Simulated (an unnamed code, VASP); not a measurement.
# The cost of calculations on LiPdF3

The system is a crystal of composition LiPdF3. A relaxation of cell and atoms at the r²SCAN+rVV10 level (10 atoms, 6×6×4 k mesh) took 25 s in the unnamed code, on 4 threads of an Arm Neoverse V2.

Starting cell: 10 atoms, space group P6_3/mmc, edges of 5.035, 5.035 and 6.406 Å, angles of 90°, 90° and 120°, 14.06 Å³ per atom. Relaxation of cell and atoms, computed with the unnamed code. Settings: plane waves to 500 eV with PAW; a 6×6×4 k mesh; no spin polarisation. r²SCAN+rVV10 took 25 s on 4 threads of an Arm Neoverse V2. Result: relaxed volume 13.96 Å³/atom, no gap.

The cell is the same as at the start above. Single point with forces and stress, computed with VASP 6.6.1. Settings: plane waves to 520 eV with PAW (F, Li_sv, Pd); a 6×6×6 k mesh; no spin polarisation; PBEsol with 1 MPI rank on an Intel Xeon 6975P-C (Granite Rapids). Result: no gap.

The r²SCAN+rVV10 run was launched with `dft run input.yaml --threads 4 --pin off --max-ram 4608MiB --backend cpu --events-out ev --progress --plain --runs-dir out`.

Times are wall-clock times, each measured once on a host shared with other jobs, which makes it rough. The unnamed code was a development build of December 2026, and later builds may differ in speed. The results hold for the settings shown, and need not be converged.
